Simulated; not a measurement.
# The cost of calculations on C2H4OSi

C2H4OSi has 8 atoms, and is taken here as neutral and with spin multiplicity 1. A run at the CCSD(T)/def2-TZVPP level (191 basis functions) needed 53 s, on 2 threads of an Intel Xeon Platinum 8259CL (Cascade Lake). Every run below took under a minute.

Neighbour distances: Si–C 1.82 Å, C–O 1.16 to 1.36 Å, Si–H 1.48 to 1.49 Å, C–H 1.08 Å. Single points, computed with an electronic-structure code. Settings: def2-TZVPP (191 functions). Each run used 2 threads of an Intel Xeon Platinum 8259CL (Cascade Lake).
- PBE-D4: 2.8 s; energy −442.89152 hartree
- r²SCAN-D4: 4.3 s; energy −443.10438 hartree
- B3LYP-D4: 3.6 s; energy −443.25135 hartree
- PBE0-D4: 3.6 s; energy −442.91376 hartree, HOMO–LUMO gap 4.19 eV
- ωB97M-V: 10 s; energy −443.13168 hartree
- CCSD(T) (8 frozen orbitals): 53 s; energy −442.46288 hartree, correlation energy −0.72816 hartree

With matching settings and hardware, r²SCAN-D4 took about 1.5 times as long as PBE-D4, ωB97M-V about 3.6 times and CCSD(T) about 19 times.

The CCSD(T) run was launched with `dft run in.yaml --threads 2 --pin off --events-out ev --progress --plain --max-ram 4352MiB`.

Times are wall-clock times, each measured once on a shared host, where other jobs can slow it. The times of the program are those of a development build of December 2026. Unless noted, its times include a search for a lower state from other starts. The results hold for the settings shown, and need not be converged.
